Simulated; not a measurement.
# Timings for C2H3AlO: PBE, CCSD(T) and more

C2H3AlO has 7 atoms, and is taken here with a charge of +1 and with spin multiplicity 2. A run at the CCSD(T)/def2-TZVPP level (177 basis functions) needed 2.1 min, on 2 threads of an Arm Neoverse V2. Every run below took under five minutes.

Neighbour distances include: Al–C 1.98 Å, C–O 1.19 Å, C–C 1.47 Å, Al–H 1.59 Å. Single points, run with an electronic-structure code. Settings: unrestricted. Each one ran with 2 threads of an Arm Neoverse V2.

| Method | Basis | Energy (hartree) | Correlation energy (hartree) | Wall time | Notes |
| --- | --- | --- | --- | --- | --- |
| PBE-D4 | def2-TZVPP (177 functions) | −395.05729 | – | 3.3 s |  |
| r²SCAN-D4 | def2-TZVPP (177 functions) | −395.25613 | – | 7.0 s |  |
| B3LYP-D4 | def2-TZVPP (177 functions) | −395.38949 | – | 4.4 s |  |
| PBE0-D4 | def2-TZVPP (177 functions) | −395.07338 | – | 4.3 s |  |
| ωB97M-V | def2-TZVPP (177 functions) | −395.28621 | – | 14 s |  |
| B2PLYP | def2-TZVPP (177 functions) | −395.12400 | – | 12 s | 8 frozen orbitals |
| MP2 | def2-QZVPP (331 functions) | −394.60551 | −0.61645 | 35 s | 8 frozen orbitals |
| RPA@HF | def2-SVP (75 functions) | −394.24227 | −0.53409 | 0.85 s | 8 frozen orbitals; density fitting |
| CCSD(T) | def2-TZVPP (177 functions) | −394.61546 | −0.64003 | 2.1 min | 8 frozen orbitals |

No ratio to PBE-D4/def2-TZVPP is drawn for the higher levels, because of different settings or searches for a lower state.

The CCSD(T)/def2-TZVPP run was launched with `dft run in.yaml --threads 2 --pin off --events-out ev --progress --plain --max-ram 4352MiB`.

Each time is the wall time of a single run on a host shared with other jobs, which makes it rough. The times of the program are those of a development build of December 2026. Unless noted, its times include a search for a lower state from other starts. Results belong to these settings; their convergence is not shown here.
